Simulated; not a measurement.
# What r²SCAN and CCSD(T) cost for CFGeSi

CFGeSi (SMILES [F][Ge]=[C]=[Si]) has 4 atoms, and is taken here as neutral and with spin multiplicity 2. A run at the CCSD(T)/def2-SVP level (78 basis functions) finished in 21 s, on 1 thread of an Arm Neoverse V2.

Neighbour distances: Ge–F 1.75 Å, Ge–C 1.83 Å, Si–C 1.71 Å. Single points, computed with an electronic-structure code. Settings: unrestricted. Each one ran with 1 thread of an Arm Neoverse V2.
- PBE0 (def2-TZVPD, 174 functions; also forces): 20 s; energy −2503.88441 hartree, dipole 2.36 D
- MP2 (def2-TZVPP, 152 functions; 16 frozen orbitals): 54 s; energy −2502.27189 hartree, correlation energy −0.69182 hartree
- CCSD(T) (def2-SVP, 78 functions; 16 frozen orbitals): 21 s; energy −2501.65410 hartree, correlation energy −0.61400 hartree

No ratio to PBE0/def2-TZVPD is drawn for MP2/def2-TZVPP or CCSD(T)/def2-SVP, since the runs differ in settings. The T1 diagnostic reaches 0.051, so coupled cluster is less dependable here than usual.

Another geometry was used too. Neighbour distances: Ge–F 1.91 Å, Ge–C 1.95 Å, Si–C 1.74 Å. Single point, run with an electronic-structure code. Settings: def2-SVP (78 functions); unrestricted; no search from other starts. r²SCAN-D4 took 4.2 s on 1 thread of an Arm Neoverse V2. Result: energy −2503.76984 hartree.

The CCSD(T)/def2-SVP run was launched with `dft run input.yaml --threads 1 --pin off --max-ram 2610MiB --events-out events.jsonl --progress --plain --runs-dir runs`.

Each time is the wall time of a single run on a host shared with other jobs, which makes it rough. The program was a development build of December 2026, and later builds may differ in speed. Unless noted, its times include a search for a lower state from other starts. Results belong to these settings; their convergence is not shown here.
